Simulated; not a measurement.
# Pt4: results and run times by method

Pt4 has 4 atoms, and is taken here with a charge of +1 and with spin multiplicity 2. A run at the MP2/def2-TZVP level (160 basis functions) needed 16 s, on 4 threads of an Arm Neoverse V1, building on an earlier run. Every run below took under five minutes.

Neighbour distances: Pt–Pt 2.47 Å. Single points, run with an electronic-structure code. Settings: def2-TZVP (160 functions); unrestricted; no search from other starts; core potential; started from an earlier run. Hardware for each run: 4 threads of an Arm Neoverse V1.

| Method | Energy (hartree) | Correlation energy (hartree) | Wall time | Notes |
| --- | --- | --- | --- | --- |
| PBE-D4 | −477.32710 | – | 23 s | also forces |
| r²SCAN-D4 | −477.32777 | – | 40 s |  |
| LC-ωPBE | −477.08568 | – | 46 s |  |
| PBE0-D4 | −477.06275 | – | 45 s |  |
| B2PLYP | −476.32290 | – | 81 s | no frozen orbitals |
| MP2 | −475.07793 | −1.65695 | 16 s | no frozen orbitals |

No ratio to PBE-D4 is drawn for the higher levels, since the runs differ in settings. ⟨S²⟩ of the unrestricted determinant reaches 2.23, against 0.75 for a pure spin state.

The MP2 run was launched with `dft run in.yaml --threads 4 --pin off --events-out ev --progress --plain --max-ram 3916MiB`.

Times are wall-clock times, each measured once on a host shared with other jobs, which makes it rough. The program was a development build of December 2026, and later builds may differ in speed. Results belong to these settings; their convergence is not shown here.
